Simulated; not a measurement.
# CH8AlNSi at 2 levels of theory: results, times and hardware

CH8AlNSi (SMILES C[SiH]=[NH+][AlH3-]) has 12 atoms, and is taken here as neutral and with spin multiplicity 1. A run at the r²SCAN-D4/def2-SVP level (104 basis functions) took 1.7 s, on 2 threads of an Intel Xeon at 2.7 GHz. Every run below took under ten seconds.

Neighbour distances include: Si–N 1.64 Å, Si–C 1.89 Å, Al–N 1.99 Å, Si–H 1.45 Å. Single points, computed with an electronic-structure code. Hardware for each run: 2 threads of an Intel Xeon at 2.7 GHz.

| Method | Basis | Energy (hartree) | Wall time | Notes |
| --- | --- | --- | --- | --- |
| r²SCAN-D4 | def2-SVP (104 functions) | −629.22108 | 1.7 s | no search from other starts |
| HF | STO-3G (36 functions) | −620.37280 | 0.20 s |  |

No cost ratio is given, since the runs differ in settings.

The r²SCAN-D4/def2-SVP run was launched with `dft run input.yaml --threads 2 --pin off --max-ram 4350MiB --events-out events.jsonl --progress --plain --runs-dir runs`.

Times are wall-clock times, each measured once on a shared host, where other jobs can slow it. The program was a development build of December 2026, and later builds may differ in speed. Unless noted, its times include a search for a lower state from other starts. The results hold for the settings shown, and need not be converged.
